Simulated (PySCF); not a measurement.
# CH6Cl2Ge2 at 4 levels of theory: results, times and hardware

CH6Cl2Ge2 (SMILES [Cl][GeH2][CH2][GeH2][Cl]) has 11 atoms, and is taken here as neutral and with spin multiplicity 1. An NMR calculation at the B3LYP/pcSseg-1 level (177 basis functions) finished in 26 s in PySCF, on 1 thread of an Arm Neoverse V2.

Neighbour distances: Ge–Cl 2.17 Å, Ge–C 1.95 Å, Ge–H 1.53 to 1.54 Å, C–H 1.10 Å. NMR calculations, computed with PySCF 2.14.0 (with in-house routines). Settings: pcSseg-1 (177 functions); density fitting.
- KT3: 27 s on 1 thread of an Arm Neoverse V2; mean C shielding 174.0 ppm, mean H shielding 27.53 ppm, HOMO–LUMO gap 6.34 eV
- PBE: 27 s on 1 thread of an Arm Neoverse V2; mean C shielding 169.7 ppm, mean H shielding 27.15 ppm, HOMO–LUMO gap 6.19 eV
- B3LYP: 26 s on 1 thread of an Arm Neoverse V2; mean C shielding 170.2 ppm, mean H shielding 27.53 ppm, HOMO–LUMO gap 7.91 eV
- PBE0: 22 s on 1 thread of an Arm Neoverse V1; mean C shielding 178.0 ppm, mean H shielding 27.41 ppm, HOMO–LUMO gap 8.39 eV

On like hardware and at like settings, B3LYP took about as long as PBE. No ratio to PBE is drawn for PBE0, since the runs differ in hardware.

Each time is the wall time of a single run on a host shared with other jobs, which makes it rough. The results hold for the settings shown, and need not be converged.
